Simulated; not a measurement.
Timings for C5H5F3: LDA, CCSD(T) and more

C5H5F3 (SMILES FC1C=CC(F)C1F) has 13 atoms, and is taken here as neutral and with spin multiplicity 1. A run at the CCSD(T)/def2-SVP level (137 basis functions) took 41 s, on 4 threads of an Arm Neoverse V1.

Neighbour distances: C–F 1.37 to 1.38 Å, C–C 1.33 to 1.53 Å, C–H 1.08 to 1.10 Å. Single points, run with an electronic-structure code. Each run used 4 threads of an Arm Neoverse V1.

Method      Basis                       Energy (hartree)  Correlation energy (hartree)  HOMO–LUMO gap (eV)  Dipole (D)  Wall time  Notes
LDA         def2-TZVPP (318 functions)  −489.56922        –                             5.46                –           2.5 s
revPBE-D4   def2-TZVPP (318 functions)  −493.11876        –                             5.55                –           4.6 s
B97M-V      def2-TZVPP (318 functions)  −493.14339        –                             6.05                –           19 s
r²SCAN-D4   def2-TZVPP (318 functions)  −493.00930        –                             5.97                2.57        9.5 s      also forces
HSE06-D4    def2-TZVPP (318 functions)  −492.71487        –                             6.95                –           7.0 s
PBE0-D4     def2-TZVPP (318 functions)  −492.73841        –                             7.74                –           6.5 s
r²SCANh-D4  def2-TZVPP (318 functions)  −492.98485        –                             6.79                –           13 s
B2PLYP      def2-TZVPP (318 functions)  −492.91165        –                             –                   –           13 s       8 frozen orbitals
MP2         def2-TZVPP (318 functions)  −492.27968        −1.53758                      –                   –           9.5 s      8 frozen orbitals
RPA@PBE     def2-TZVPP (318 functions)  −493.03764        −2.38411                      –                   –           14 s       8 frozen orbitals
CCSD(T)     def2-SVP (137 functions)    −491.43448        −1.28466                      –                   –           41 s       8 frozen orbitals

On like hardware and at like settings, B2PLYP/def2-TZVPP took about 5.3 times as long as LDA/def2-TZVPP, MP2/def2-TZVPP about 3.9 times and RPA@PBE/def2-TZVPP about 5.5 times. No ratio to LDA/def2-TZVPP is drawn for r²SCAN-D4/def2-TZVPP or CCSD(T)/def2-SVP, since the runs differ in settings.

The CCSD(T)/def2-SVP run was launched with:
    dft run in.yaml --threads 4 --pin off --events-out ev --progress --plain --max-ram 11315MiB

Each time is the wall time of a single run on a shared host, where other jobs can slow it. The program was a development build of December 2026, and later builds may differ in speed. Unless noted, its times include a search for a lower state from other starts. The results hold for the settings shown, and need not be converged.
